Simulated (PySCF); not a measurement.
How long does CCSD(T) take for HfHSI3?

HfHSI3 has 6 atoms, and is taken here as neutral and with spin multiplicity 1. A run at the CCSD(T)/def2-SVP level (133 basis functions) took 3.6 min in PySCF, on 2 threads of an AMD EPYC 9R45 (Zen 5).

Neighbour distances: Hf–I 2.68 to 2.69 Å, Hf–S 2.40 Å, S–H 1.35 Å. Single points, computed with PySCF 2.14.0. Settings: density fitting; core potential. Hardware for each run: 2 threads of an AMD EPYC 9R45 (Zen 5).

Method     Basis                       Energy (hartree)  Correlation energy (hartree)  HOMO–LUMO gap (eV)  Dipole (D)  Wall time  Notes
PBE-D4     def2-TZVPP (262 functions)  −1340.04434       –                             3.32                0.36        27 s
SVWN5      def2-TZVPP (262 functions)  −1337.53086       –                             3.26                0.40        22 s
r²SCAN-D4  def2-TZVPP (262 functions)  −1340.57487       –                             3.75                0.41        35 s
B3LYP-D4   def2-TZVPP (262 functions)  −1340.55422       –                             4.74                0.38        15 s
PBE0-D4    def2-TZVPP (262 functions)  −1340.12114       –                             5.15                0.41        15 s
ωB97M-V    def2-TZVPP (262 functions)  −1340.06711       –                             9.10                0.44        80 s
B2PLYP     def2-TZVPP (262 functions)  −1339.49545       –                             –                   –           18 s       17 frozen orbitals
MP2        def2-TZVPP (262 functions)  −1337.86279       −1.99343                      –                   –           7.2 s      17 frozen orbitals
CCSD(T)    def2-SVP (133 functions)    −1336.44213       −0.76291                      –                   –           3.6 min    17 frozen orbitals

At the same numerical settings on the same kind of machine, ωB97M-V/def2-TZVPP took about 2.9 times as long as PBE-D4/def2-TZVPP, B2PLYP/def2-TZVPP about 0.66 times and MP2/def2-TZVPP about 0.27 times. A ratio under one can come from fewer iterations or a quieter host. No ratio to PBE-D4/def2-TZVPP is drawn for CCSD(T)/def2-SVP, since the runs differ in settings.

The CCSD(T)/def2-SVP run was launched with:
    python input.py

Each time is the wall time of a single run on a shared host, where other jobs can slow it. The results hold for the settings shown, and need not be converged.
